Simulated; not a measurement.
# What PBE and PBE0 cost for C18H14O6S5

C18H14O6S5 has 43 atoms, and is taken here with a charge of +1 and with spin multiplicity 2. A run at the PBE0-D4/def2-TZVP level (1013 basis functions) needed 27 s, on one NVIDIA H100 GPU and 2 threads of an AMD EPYC 7R13 (Zen 3). Every run below took under a minute.

Neighbour distances include: C–S 1.75 to 1.76 Å, C–O 1.36 to 1.43 Å, C–C 1.39 to 1.52 Å, S–H 1.37 Å. Single points, computed with an electronic-structure code. Settings: def2-TZVP (1013 functions); unrestricted; no search from other starts; density fitting. Each run used one NVIDIA H100 GPU and 2 threads of an AMD EPYC 7R13 (Zen 3).

| Method | Energy (hartree) | Wall time | Notes |
| --- | --- | --- | --- |
| PBE-D4 | −3134.77040 | 19 s | started from an earlier run |
| B97M-V | −3136.25979 | 35 s | started from an earlier run |
| PBE0-D4 | −3134.93505 | 27 s |  |

No ratio to PBE-D4 is drawn for B97M-V or PBE0-D4, because of different settings or a start from an earlier run.

The PBE0-D4 run was launched with `dft run in.yaml --threads 2 --pin off --events-out ev --progress --plain --max-ram 32768MiB --backend cuda --devices 0, --max-vram 18GiB`.

Times are wall-clock times, each measured once on a shared host, where other jobs can slow it. Other jobs may have used the GPU too. The program was a development build of December 2026, and later builds may differ in speed. Results belong to these settings; their convergence is not shown here.
